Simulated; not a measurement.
# The cost of calculations on Ga2Te3

Ga2Te3 has 5 atoms, and is taken here with a charge of +1 and with spin multiplicity 2. A run at the RPA@PBE/def2-TZVP level (246 basis functions) needed 21 s, on 4 threads of an Arm Neoverse V2, building on an earlier run. Every run below took under a minute.

Neighbour distances: Te–Te 2.83 Å, Ga–Te 2.46 to 2.79 Å, Ga–Ga 3.04 Å. Single points, computed with an electronic-structure code. Settings: unrestricted; no search from other starts. Each one ran with 4 threads of an Arm Neoverse V2.

| Method | Basis | Energy (hartree) | Correlation energy (hartree) | Wall time | Notes |
| --- | --- | --- | --- | --- | --- |
| PBE-D4 | def2-TZVP (246 functions) | −4653.12442 | – | 7.5 s | core potential; started from an earlier run; also forces |
| r²SCAN-D4 | def2-TZVP (246 functions) | −4653.99418 | – | 17 s | core potential; started from an earlier run |
| HF | STO-3G (117 functions) | −23443.35654 | – | 44 s |  |
| LC-ωPBE | def2-TZVP (246 functions) | −4653.23919 | – | 21 s | core potential; started from an earlier run |
| PBE0-D4 | def2-TZVP (246 functions) | −4653.23770 | – | 15 s | core potential; started from an earlier run |
| B2PLYP | def2-TZVP (246 functions) | −4652.43637 | – | 24 s | 30 frozen orbitals; core potential; started from an earlier run |
| MP2 | def2-TZVP (246 functions) | −4649.19908 | −1.77670 | 24 s | 30 frozen orbitals; core potential; started from an earlier run |
| RPA@PBE | def2-TZVP (246 functions) | −4649.64087 | −2.32881 | 21 s | 30 frozen orbitals; core potential; started from an earlier run |

No ratio to PBE-D4/def2-TZVP is drawn for the higher levels, since the runs differ in settings. ⟨S²⟩ of the unrestricted determinant reaches 2.02, against 0.75 for a pure spin state.

The RPA@PBE/def2-TZVP run was launched with `dft run in.yaml --threads 4 --pin off --events-out ev --progress --plain --max-ram 4787MiB`.

Each time is the wall time of a single run on a shared host, where other jobs can slow it. The times of the program are those of a development build of December 2026. Results belong to these settings; their convergence is not shown here.
